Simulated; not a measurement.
# What PBE and CCSD(T) cost for Ta2O5

Ta2O5 has 7 atoms, and is taken here with a charge of +1 and with spin multiplicity 2. A run at the CCSD(T)/def2-SVP level (134 basis functions) finished in 5.5 min, on 4 threads of an Arm Neoverse V1, building on an earlier run. Every run below took under ten minutes.

Neighbour distances: Ta–Ta 2.92 Å, Ta–O 1.72 to 1.97 Å, O–O 1.46 Å. Single points, computed with an electronic-structure code. Settings: unrestricted; no search from other starts; core potential; started from an earlier run. Hardware for each run: 4 threads of an Arm Neoverse V1.

| Method | Basis | Energy (hartree) | Correlation energy (hartree) | Wall time | Notes |
| --- | --- | --- | --- | --- | --- |
| BLYP-D4 | def2-TZVP (235 functions) | −490.19960 | – | 7.5 s |  |
| PBE-D4 | def2-TZVP (235 functions) | −489.94224 | – | 7.5 s | also forces |
| r²SCAN-D4 | def2-TZVP (235 functions) | −490.11581 | – | 17 s |  |
| PBE0-D4 | def2-TZVP (235 functions) | −489.78678 | – | 14 s |  |
| r²SCANh-D4 | def2-TZVP (235 functions) | −490.02968 | – | 22 s |  |
| ωB97X-V | def2-TZVP (235 functions) | −489.99450 | – | 74 s |  |
| MP2 | def2-TZVP (235 functions) | −488.98607 | −1.88222 | 12 s | 5 frozen orbitals |
| CCSD(T) | def2-SVP (134 functions) | −488.11314 | −1.53183 | 5.5 min | 5 frozen orbitals |

No ratio to PBE-D4/def2-TZVP is drawn for the higher levels, since the runs differ in settings.

The CCSD(T)/def2-SVP run was launched with `dft run in.yaml --threads 4 --pin off --events-out ev --progress --plain --max-ram 4787MiB`.

Times are wall-clock times, each measured once on a host shared with other jobs, which makes it rough. The program was a development build of December 2026, and later builds may differ in speed. The results hold for the settings shown, and need not be converged.
